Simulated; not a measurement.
# How long does r²SCAN take for C6H7FO2?

C6H7FO2 (SMILES CCC1=C(F)OC=CO1) has 16 atoms, and is taken here as neutral and with spin multiplicity 1. A run at the r²SCAN-D4/def2-SVP level (161 basis functions) finished in 3.9 s, on 4 threads of an Arm Neoverse N1.

Neighbour distances: C–F 1.34 Å, C–O 1.38 to 1.41 Å, C–C 1.32 to 1.52 Å, C–H 1.07 to 1.09 Å. Single points, computed with an electronic-structure code. Each one ran with 4 threads of an Arm Neoverse N1.

| Method | Basis | Energy (hartree) | Wall time | Notes |
| --- | --- | --- | --- | --- |
| r²SCAN-D4 | def2-SVP (161 functions) | −482.45331 | 3.9 s | no search from other starts |
| HF | STO-3G (52 functions) | −474.18305 | 0.47 s |  |

No cost ratio is given, since the runs differ in settings.

The r²SCAN-D4/def2-SVP run was launched with `dft run input.yaml --threads 4 --pin off --max-ram 7830MiB --events-out events.jsonl --progress --plain --runs-dir runs`.

Times are wall-clock times, each measured once on a host shared with other jobs, which makes it rough. The times of the program are those of a development build of December 2026. Unless noted, its times include a search for a lower state from other starts. Results belong to these settings; their convergence is not shown here.
